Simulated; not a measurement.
# RhPdCd2: results and run times by method

The system is a crystal of composition RhPdCd2. A relaxation of cell and atoms at the r²SCAN level (4 atoms, 12×12×12 k mesh) took 99 s, on 1 thread of an Arm Neoverse V2. Every run below took under five minutes.

Starting cell: 4 atoms, space group Fm-3m, edges of 4.552 Å, angles of 60°, 16.68 Å³ per atom. Relaxations of cell and atoms, computed with an electronic-structure code. Settings: a 12×12×12 k mesh; no spin polarisation.
- PBE (plane waves to 420 eV with PAW): 59 s on 1 thread of an Arm Neoverse V1; relaxed volume 17.07 Å³/atom, no gap
- r²SCAN (plane waves to 500 eV with PAW): 99 s on 1 thread of an Arm Neoverse V2; relaxed volume 16.53 Å³/atom, no gap

No ratio is drawn from the two times, since the runs differ in hardware and settings.

The r²SCAN run was launched with `dft run input.yaml --threads 1 --pin off --max-ram 2560MiB --backend cpu --events-out ev --progress --plain --runs-dir out`.

Each time is the wall time of a single run on a host shared with other jobs, which makes it rough. The times of the program are those of a development build of December 2026. Results belong to these settings; their convergence is not shown here.
